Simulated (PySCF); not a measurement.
# C5H11BS: results and run times by method

C5H11BS (SMILES CSBC1CCC1) has 18 atoms, and is taken here as neutral and with spin multiplicity 1. An NMR calculation at the PBE0/pcSseg-1 level (181 basis functions) finished in 22 s in PySCF, on 1 thread of an Arm Neoverse V1. Every run below took under a minute.

Neighbour distances include: C–S 1.83 Å, B–S 1.76 Å, C–C 1.53 to 1.56 Å, B–C 1.58 Å. NMR calculations, computed with PySCF 2.14.0 (with in-house routines). Settings: density fitting. Hardware for each run: 1 thread of an Arm Neoverse V1.

| Method | Basis | Mean C shielding (ppm) | Mean H shielding (ppm) | HOMO–LUMO gap (eV) | Wall time | Notes |
| --- | --- | --- | --- | --- | --- | --- |
| OPBE | IGLO-II (233 functions) | 165.1 | 29.18 | 4.81 | 49 s | also field gradients and a triplet excitation |
| PBE0 | pcSseg-1 (181 functions) | 163.5 | 29.02 | 6.79 | 22 s |  |

No ratio is drawn from the two times, since the runs differ in settings.

Times are wall-clock times, each measured once on a shared host, where other jobs can slow it. The results hold for the settings shown, and need not be converged.
